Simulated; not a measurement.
# The cost of calculations on SiNH2Se

SiNH2Se (SMILES N=[SiH][Se]) has 5 atoms, and is taken here as neutral and with spin multiplicity 2. A run at the CCSD(T)/def2-SVP level (74 basis functions) took 34 s, on 1 thread of an Intel Xeon Platinum 8259CL (Cascade Lake). Every run below took under five minutes.

Neighbour distances: Si–Se 2.17 Å, Si–N 1.64 Å, Si–H 1.49 Å, N–H 1.03 Å. Single points, run with an electronic-structure code. Settings: unrestricted. Each one ran with 1 thread of an Intel Xeon Platinum 8259CL (Cascade Lake).

| Method | Basis | Energy (hartree) | Correlation energy (hartree) | Wall time | Notes |
| --- | --- | --- | --- | --- | --- |
| MP2 | def2-TZVPP (149 functions) | −2744.94518 | −0.53675 | 88 s | 15 frozen orbitals |
| CCSD(T) | def2-SVP (74 functions) | −2744.43436 | −0.49857 | 34 s | 15 frozen orbitals |

No ratio is drawn from the two times, since the runs differ in settings. ⟨S²⟩ of the unrestricted determinant reaches 1.09, against 0.75 for a pure spin state. The T1 diagnostic reaches 0.048, so coupled cluster is less dependable here than usual.

Another geometry was used too. Neighbour distances: Si–Se 2.22 Å, Si–N 1.62 Å, Si–H 1.44 Å, N–H 1.01 Å. Single point, run with an electronic-structure code. Settings: def2-SVP (74 functions); unrestricted; no search from other starts. r²SCAN-D4 took 4.8 s on 1 thread of an Intel Xeon Platinum 8259CL (Cascade Lake). Result: energy −2746.48171 hartree.

The CCSD(T)/def2-SVP run was launched with `dft run input.yaml --threads 1 --pin off --max-ram 2610MiB --events-out events.jsonl --progress --plain --runs-dir runs`.

Times are wall-clock times, each measured once on a host shared with other jobs, which makes it rough. The program was a development build of December 2026, and later builds may differ in speed. Unless noted, its times include a search for a lower state from other starts. Results belong to these settings; their convergence is not shown here.
